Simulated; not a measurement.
# AlH5O3 at 11 levels of theory: results, times and hardware

AlH5O3 has 9 atoms, and is taken here as neutral and with spin multiplicity 1. A run at the CCSD(T)/def2-TZVPP level (205 basis functions) finished in 21 s, on 8 threads of an Arm Neoverse V2. Every run below took under a minute.

Neighbour distances: Al–O 1.71 to 1.99 Å, Al–H 1.59 Å, O–H 0.95 to 0.97 Å. The geometry need not be a minimum. Single points, computed with an electronic-structure code. Each run used 8 threads of an Arm Neoverse V2.

| Method | Basis | Energy (hartree) | Correlation energy (hartree) | HOMO–LUMO gap (eV) | Wall time | Notes |
| --- | --- | --- | --- | --- | --- | --- |
| BLYP-D4 | def2-TZVPP (205 functions) | −471.33677 | – | – | 0.70 s |  |
| PBE-D4 | def2-TZVPP (205 functions) | −470.98357 | – | – | 0.60 s |  |
| B97M-V | def2-TZVPP (205 functions) | −471.23685 | – | – | 2.2 s |  |
| r²SCAN-D4 | def2-TZVPP (205 functions) | −471.22941 | – | – | 1.2 s |  |
| B3LYP-D4 | def2-TZVPP (205 functions) | −471.40193 | – | – | 0.95 s |  |
| PBE0-D4 | def2-TZVPP (205 functions) | −471.00809 | – | 7.89 | 0.90 s |  |
| ωB97M-V | def2-TZVPP (205 functions) | −471.27578 | – | – | 2.3 s |  |
| PBE-QIDH | def2-TZVPP (205 functions) | −470.89458 | – | – | 1.4 s | 8 frozen orbitals |
| MP2 | def2-QZVPP (391 functions) | −470.59604 | −0.90149 | – | 4.6 s | 8 frozen orbitals |
| RPA@PBE | def2-TZVPP (205 functions) | −470.92223 | −1.29434 | – | 1.6 s | 8 frozen orbitals |
| CCSD(T) | def2-TZVPP (205 functions) | −470.55309 | −0.87768 | – | 21 s | 8 frozen orbitals |

On like hardware and at like settings, PBE-QIDH/def2-TZVPP took about 0.67 times as long as B97M-V/def2-TZVPP, RPA@PBE/def2-TZVPP about 0.76 times and CCSD(T)/def2-TZVPP about 9.5 times. A ratio under one can come from fewer iterations or a quieter host. No ratio to B97M-V/def2-TZVPP is drawn for B3LYP-D4/def2-TZVPP, PBE0-D4/def2-TZVPP or MP2/def2-QZVPP, because of different settings or a very short run.

The CCSD(T)/def2-TZVPP run was launched with `dft run in.yaml --threads 8 --pin off --events-out ev --progress --plain --max-ram 19148MiB`.

Each time is the wall time of a single run on a host shared with other jobs, which makes it rough. The times of the program are those of a development build of December 2026. Unless noted, its times include a search for a lower state from other starts. Results belong to these settings; their convergence is not shown here.
